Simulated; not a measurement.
# Timings for Sr12NO11: r²SCAN and HSE06

The system is a supercell of composition Sr12NO11 with a charge of −1 per cell. A run at the HSE06 level (24 atoms, 1×1×1 shifted k mesh) took 12 s, on one NVIDIA H100 GPU and 4 threads of an AMD EPYC 7R13 (Zen 3). Every run below took under a minute.

Cell: 24 atoms, edges of 7.245, 7.245 and 10.867 Å, angles of 60°, 16.80 Å³ per atom. Single points with forces, populations and analysis of states, computed with an electronic-structure code. Settings: a 1×1×1 shifted k mesh; no spin polarisation; symmetry off.

| Method | Basis | Gap (eV) | Largest force (eV/Å) | Wall time | Hardware |
| --- | --- | --- | --- | --- | --- |
| r²SCAN | PAW, 500 eV | 2.47 | 0.038 | 13 s | 4 threads, AMD EPYC 7R13 (Zen 3) |
| HSE06 | PAW, 420 eV | 3.33 | 0.052 | 12 s | 1 × NVIDIA H100 + 4 threads, AMD EPYC 7R13 (Zen 3) |

No cost ratio is given, since the runs differ in hardware and settings.

The HSE06 run was launched with `dft run in.yaml --threads 4 --pin off --max-ram 61750MiB --runs-dir r --events-out ev --progress --plain --backend cuda --devices 0, --max-vram 37GiB`.

Each time is the wall time of a single run on a host shared with other jobs, which makes it rough. Other jobs may have used the GPU too. The program was a development build of December 2026, and later builds may differ in speed. Gaps lie between the cell's highest filled and lowest empty level on the k mesh. The 1×1×1 mesh is coarse, and a denser one would cost more. The results hold for the settings shown, and need not be converged.
